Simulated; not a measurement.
# CH2AlClSi: results and run times by method

CH2AlClSi (SMILES [SiH][CH][Al][Cl]) has 6 atoms, and is taken here as neutral and with spin multiplicity 3, which need not be its ground state. A run at the r²SCAN-D4/def2-SVP level (78 basis functions) finished in 3.9 s, on 1 thread of an Intel Xeon Platinum 8488C (Sapphire Rapids). Every run below took under ten seconds.

Neighbour distances include: Al–Cl 2.07 Å, Si–C 1.80 Å, Al–C 1.98 Å, Si–H 1.48 Å. Single points, run with an electronic-structure code. Settings: unrestricted. Each run used 1 thread of an Intel Xeon Platinum 8488C (Sapphire Rapids).

| Method | Basis | Energy (hartree) | Wall time | Notes |
| --- | --- | --- | --- | --- |
| r²SCAN-D4 | def2-SVP (78 functions) | −1030.92191 | 3.9 s | no search from other starts |
| HF | STO-3G (34 functions) | −1017.69347 | 0.46 s |  |

No cost ratio is given, since the runs differ in settings. ⟨S²⟩ of the unrestricted determinant reaches 2.33, against 2.00 for a pure spin state.

The r²SCAN-D4/def2-SVP run was launched with `dft run input.yaml --threads 1 --pin off --max-ram 2610MiB --events-out events.jsonl --progress --plain --runs-dir runs`.

Each time is the wall time of a single run on a host shared with other jobs, which makes it rough. The program was a development build of December 2026, and later builds may differ in speed. Unless noted, its times include a search for a lower state from other starts. The results hold for the settings shown, and need not be converged.
